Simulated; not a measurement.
# Timings for C2H5NO2: BLYP, CCSD(T) and more

C2H5NO2 (SMILES NCOC=O) has 10 atoms, and is taken here as neutral and with spin multiplicity 1. A run at the CCSD(T)/def2-TZVPP level (225 basis functions) finished in 1.8 min, on 4 threads of an AMD EPYC 7R43 (Zen 3). Every run below took under five minutes.

Neighbour distances: C–O 1.20 to 1.46 Å, C–N 1.41 Å, N–H 1.01 Å, C–H 1.09 to 1.10 Å. Single points, computed with an electronic-structure code. Hardware for each run: 4 threads of an AMD EPYC 7R43 (Zen 3).

| Method | Basis | Energy (hartree) | Correlation energy (hartree) | HOMO–LUMO gap (eV) | Dipole (D) | Wall time | Notes |
| --- | --- | --- | --- | --- | --- | --- | --- |
| BLYP-D4 | def2-TZVPP (225 functions) | −284.48642 | – | 5.15 | – | 2.1 s |  |
| revPBE-D4 | def2-TZVPP (225 functions) | −284.47989 | – | 5.20 | – | 1.8 s |  |
| B97M-V | def2-TZVPP (225 functions) | −284.48797 | – | 5.99 | – | 7.0 s |  |
| r²SCAN-D4 | def2-TZVPP (225 functions) | −284.39575 | – | 5.74 | 2.66 | 3.5 s | also forces |
| HSE06-D4 | def2-TZVPP (225 functions) | −284.21775 | – | 7.08 | – | 2.7 s |  |
| LC-ωPBE | def2-TZVPP (225 functions) | −284.37123 | – | 13.21 | – | 2.3 s |  |
| PBE0-D4 | def2-TZVPP (225 functions) | −284.23191 | – | 7.88 | – | 2.4 s |  |
| PBE-QIDH | def2-TZVPP (225 functions) | −284.18459 | – | – | – | 5.0 s | 5 frozen orbitals |
| MP2 | def2-QZVPP (435 functions) | −284.03697 | −1.07804 | – | – | 19 s | 5 frozen orbitals |
| RPA@PBE | def2-TZVPP (225 functions) | −284.45598 | −1.57140 | – | – | 4.1 s | 5 frozen orbitals |
| CCSD(T) | def2-TZVPP (225 functions) | −284.01195 | −1.06613 | – | – | 1.8 min | 5 frozen orbitals |

At the same numerical settings on the same kind of machine, PBE-QIDH/def2-TZVPP took about 2.4 times as long as BLYP-D4/def2-TZVPP, RPA@PBE/def2-TZVPP about 2.0 times and CCSD(T)/def2-TZVPP about 54 times. No ratio to BLYP-D4/def2-TZVPP is drawn for r²SCAN-D4/def2-TZVPP or MP2/def2-QZVPP, since the runs differ in settings.

Times are wall-clock times, each measured once on a shared host, where other jobs can slow it. The times of the program are those of a development build of December 2026. Unless noted, its times include a search for a lower state from other starts. Results belong to these settings; their convergence is not shown here.
